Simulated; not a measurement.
# NbS2F at 2 levels of theory: results, times and hardware

The system is a crystal of composition NbS2F. A run at the r²SCAN level (8 atoms, 6×6×6 k mesh) needed 56 s, on 1 thread of an Arm Neoverse V1. Every run below took under ten minutes.

Cell: 8 atoms, space group I4_1md, edges of 6.803 Å, angles of 102.4°, 102.4° and 124.7°, 28.66 Å³ per atom. Single points with forces and stress, computed with an electronic-structure code. Settings: a 6×6×6 k mesh; no spin polarisation. Hardware for each run: 1 thread of an Arm Neoverse V1.
- PBE (plane waves to 420 eV with PAW; also bands on a path, DOS, Bader charges, populations and fields on a grid): 5.1 min; gap 0.63 eV, pressure 0.0 GPa, largest force 0.002 eV/Å
- r²SCAN (plane waves to 500 eV with PAW): 56 s; gap 0.70 eV, pressure −1.0 GPa, largest force 0.310 eV/Å

No ratio is drawn from the two times, since the runs differ in settings.

The r²SCAN run was launched with `dft run input.yaml --threads 1 --pin off --max-ram 2560MiB --backend cpu --events-out ev --progress --plain --runs-dir out`.

Times are wall-clock times, each measured once on a host shared with other jobs, which makes it rough. The program was a development build of December 2026, and later builds may differ in speed. Gaps are read on the k mesh, which can miss the band edges. Results belong to these settings; their convergence is not shown here.
